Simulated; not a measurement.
# The cost of calculations on C4HF4N

C4HF4N (SMILES N#CC(=CF)C(F)(F)F) has 10 atoms, and is taken here as neutral and with spin multiplicity 1. A run at the CCSD(T)/def2-SVP level (131 basis functions) needed 33 s, on 4 threads of an Arm Neoverse V1.

Neighbour distances: C–F 1.31 to 1.34 Å, C–N 1.16 Å, C–C 1.35 to 1.52 Å, C–H 1.09 Å. Single points, computed with an electronic-structure code. Each run used 4 threads of an Arm Neoverse V1.

| Method | Basis | Energy (hartree) | Correlation energy (hartree) | Wall time | Notes |
| --- | --- | --- | --- | --- | --- |
| MP2 | def2-TZVPP (293 functions) | −606.25766 | −1.78234 | 8.7 s | 9 frozen orbitals |
| CCSD(T) | def2-SVP (131 functions) | −605.19615 | −1.45702 | 33 s | 9 frozen orbitals |

No ratio is drawn from the two times, since the runs differ in settings.

Another geometry was used too. Neighbour distances: C–F 1.32 to 1.34 Å, C–N 1.14 Å, C–C 1.34 to 1.51 Å, C–H 1.08 Å. Single point, computed with an electronic-structure code. Settings: def2-SVP (131 functions); no search from other starts. r²SCAN-D4 took 1.6 s on 4 threads of an Arm Neoverse V1. Result: energy −606.35987 hartree.

The CCSD(T)/def2-SVP run was launched with `dft run input.yaml --threads 4 --pin off --max-ram 7830MiB --events-out events.jsonl --progress --plain --runs-dir runs`.

Times are wall-clock times, each measured once on a shared host, where other jobs can slow it. The times of the program are those of a development build of December 2026. Unless noted, its times include a search for a lower state from other starts. The results hold for the settings shown, and need not be converged.
